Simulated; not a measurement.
# Timings for CH2CaNaS: HF and r²SCAN

CH2CaNaS has 6 atoms, and is taken here with a charge of −1 and with spin multiplicity 1. A run at the r²SCAN-D4/def2-SVPD level (108 basis functions) took 4.2 s, on 2 threads of an Arm Neoverse V2.

Neighbour distances include: Ca–S 3.12 Å, Na–S 2.67 Å, Ca–C 2.32 Å, C–S 1.80 Å. Single points, run with an electronic-structure code. Each run used 2 threads of an Arm Neoverse V2.
- r²SCAN-D4 (def2-SVPD, 108 functions; no search from other starts): 4.2 s; energy −1276.90536 hartree
- HF (STO-3G, 38 functions): 0.22 s; energy −1261.24264 hartree

No ratio is drawn from the two times, since the runs differ in settings.

The r²SCAN-D4/def2-SVPD run was launched with `dft run input.yaml --threads 2 --pin off --max-ram 4350MiB --events-out events.jsonl --progress --plain --runs-dir runs`.

Times are wall-clock times, each measured once on a host shared with other jobs, which makes it rough. The program was a development build of December 2026, and later builds may differ in speed. Unless noted, its times include a search for a lower state from other starts. The results hold for the settings shown, and need not be converged.
